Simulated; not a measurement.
# The cost of calculations on C4H5F3O2

C4H5F3O2 (SMILES FCC1COC(F)(F)O1) has 14 atoms, and is taken here as neutral and with spin multiplicity 1. A run at the r²SCAN-D4/def2-SVP level (151 basis functions) finished in 2.1 s, on 4 threads of an Arm Neoverse V1. Every run below took under ten seconds.

Neighbour distances: C–F 1.35 to 1.37 Å, C–O 1.35 to 1.43 Å, C–C 1.53 to 1.54 Å, C–H 1.09 to 1.10 Å. Single points, run with an electronic-structure code. Each run used 4 threads of an Arm Neoverse V1.

| Method | Basis | Energy (hartree) | Wall time | Notes |
| --- | --- | --- | --- | --- |
| r²SCAN-D4 | def2-SVP (151 functions) | −604.65945 | 2.1 s | no search from other starts |
| HF | STO-3G (50 functions) | −594.36965 | 0.22 s |  |

No ratio is drawn from the two times, since the runs differ in settings.

The r²SCAN-D4/def2-SVP run was launched with `dft run input.yaml --threads 4 --pin off --max-ram 7830MiB --events-out events.jsonl --progress --plain --runs-dir runs`.

Each time is the wall time of a single run on a shared host, where other jobs can slow it. The program was a development build of December 2026, and later builds may differ in speed. Unless noted, its times include a search for a lower state from other starts. The results hold for the settings shown, and need not be converged.
